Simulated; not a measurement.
# How long does CCSD(T) take for SiPNH?

SiPNH (SMILES [SiH]=[N+]=[P-]) has 4 atoms, and is taken here as neutral and with spin multiplicity 2. A run at the CCSD(T)/def2-TZVP level (111 basis functions) finished in 2.0 min, on 1 thread of an AMD EPYC (Zen 3). Every run below took under five minutes.

Neighbour distances: P–N 1.53 Å, Si–N 1.67 Å, Si–H 1.47 Å. Single points, run with an electronic-structure code. Settings: unrestricted. Hardware for each run: 1 thread of an AMD EPYC (Zen 3).

| Method | Basis | Energy (hartree) | Wall time | Notes |
| --- | --- | --- | --- | --- |
| r²SCAN-D4 | def2-SVP (55 functions) | −685.81039 | 5.1 s | no search from other starts |
| HF | STO-3G (24 functions) | −676.76706 | 2.2 s |  |

No cost ratio is given, since the runs differ in settings. ⟨S²⟩ of the unrestricted determinant reaches 1.33, against 0.75 for a pure spin state.

Another geometry was used too. Neighbour distances: P–N 1.54 Å, Si–N 1.71 Å, Si–H 1.53 Å. Single point, computed with an electronic-structure code. Settings: def2-TZVP (111 functions); unrestricted. CCSD(T) (11 frozen orbitals) took 2.0 min on 1 thread of an AMD EPYC (Zen 3). Result: energy −685.15915 hartree, correlation energy −0.46614 hartree.

⟨S²⟩ of the unrestricted determinant reaches 1.16, against 0.75 for a pure spin state. The T1 diagnostic reaches 0.065, so coupled cluster is less dependable here than usual.

The CCSD(T)/def2-TZVP run was launched with `dft run input.yaml --threads 1 --pin off --max-ram 2610MiB --events-out events.jsonl --progress --plain --runs-dir runs`.

Times are wall-clock times, each measured once on a host shared with other jobs, which makes it rough. The times of the program are those of a development build of December 2026. Unless noted, its times include a search for a lower state from other starts. The results hold for the settings shown, and need not be converged.
